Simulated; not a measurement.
# Timings for CuBHSO2F: HF and r²SCAN

CuBHSO2F (SMILES FB(OS)[O][Cu]) has 7 atoms, and is taken here as neutral and with spin multiplicity 1. A run at the r²SCAN-D4/def2-SVP level (110 basis functions) took 1.9 s, on 2 threads of an Arm Neoverse V2. Every run below took under ten seconds.

Neighbour distances include: Cu–O 1.73 Å, S–O 1.66 Å, B–F 1.38 Å, B–O 1.29 to 1.35 Å. Single points, run with an electronic-structure code. Each one ran with 2 threads of an Arm Neoverse V2.
- r²SCAN-D4 (def2-SVP, 110 functions; no search from other starts): 1.9 s; energy −2313.82237 hartree
- HF (STO-3G, 48 functions): 3.6 s; energy −2284.36116 hartree

No cost ratio is given, since the runs differ in settings.

The r²SCAN-D4/def2-SVP run was launched with `dft run input.yaml --threads 2 --pin off --max-ram 4350MiB --events-out events.jsonl --progress --plain --runs-dir runs`.

Each time is the wall time of a single run on a shared host, where other jobs can slow it. The program was a development build of December 2026, and later builds may differ in speed. Unless noted, its times include a search for a lower state from other starts. Results belong to these settings; their convergence is not shown here.
